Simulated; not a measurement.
# CH3FMgSn at 2 levels of theory: results, times and hardware

CH3FMgSn (SMILES [F][Mg-]1[CH2][SnH+]1) has 7 atoms, and is taken here as neutral and with spin multiplicity 1. A run at the r²SCAN-D4/def2-SVP level (87 basis functions) finished in 1.8 s, on 2 threads of an Arm Neoverse V1.

Neighbour distances include: Mg–Sn 2.93 Å, Sn–C 2.17 Å, Mg–F 1.73 Å, Mg–C 2.14 Å. Single points, computed with an electronic-structure code. Each one ran with 2 threads of an Arm Neoverse V1.

| Method | Basis | Energy (hartree) | Wall time | Notes |
| --- | --- | --- | --- | --- |
| r²SCAN-D4 | def2-SVP (87 functions) | −553.94494 | 1.8 s | no search from other starts; core potential |
| HF | STO-3G (49 functions) | −6297.53700 | 0.39 s |  |

No ratio is drawn from the two times, since the runs differ in settings.

The r²SCAN-D4/def2-SVP run was launched with `dft run input.yaml --threads 2 --pin off --max-ram 4350MiB --events-out events.jsonl --progress --plain --runs-dir runs`.

Each time is the wall time of a single run on a shared host, where other jobs can slow it. The times of the program are those of a development build of December 2026. Unless noted, its times include a search for a lower state from other starts. Results belong to these settings; their convergence is not shown here.
